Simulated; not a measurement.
Timings for C3H5FGaN: r²SCAN, CCSD(T) and more

C3H5FGaN (SMILES [CH3][Ga]([F])[CH2]C#N) has 11 atoms, and is taken here as neutral and with spin multiplicity 1. A run at the CCSD(T)/def2-SVP level (127 basis functions) took 28 s, on 2 threads of an Intel Xeon Platinum 8259CL (Cascade Lake). Every run below took under a minute.

Neighbour distances include: Ga–F 1.76 Å, Ga–C 1.94 to 1.99 Å, C–N 1.17 Å, C–C 1.44 Å. Single points, computed with an electronic-structure code. Each one ran with 2 threads of an Intel Xeon Platinum 8259CL (Cascade Lake).

Method   Basis                       Energy (hartree)  Correlation energy (hartree)  Wall time  Notes
MP2      def2-TZVPP (273 functions)  −2194.97344       −1.16090                      11 s       14 frozen orbitals
CCSD(T)  def2-SVP (127 functions)    −2194.25552       −1.01412                      28 s       14 frozen orbitals

No ratio is drawn from the two times, since the runs differ in settings.

Another geometry was used too. Neighbour distances include: Ga–F 1.77 Å, Ga–C 2.04 to 2.09 Å, C–N 1.15 Å, C–C 1.42 Å. Single point, run with an electronic-structure code. Settings: def2-SVP (127 functions); no search from other starts. r²SCAN-D4 took 2.1 s on 2 threads of an Intel Xeon Platinum 8259CL (Cascade Lake). Result: energy −2196.20431 hartree, HOMO–LUMO gap 5.32 eV.

The CCSD(T)/def2-SVP run was launched with:
    dft run input.yaml --threads 2 --pin off --max-ram 5220MiB --events-out events.jsonl --progress --plain --runs-dir runs

Each time is the wall time of a single run on a shared host, where other jobs can slow it. The program was a development build of December 2026, and later builds may differ in speed. Unless noted, its times include a search for a lower state from other starts. Results belong to these settings; their convergence is not shown here.
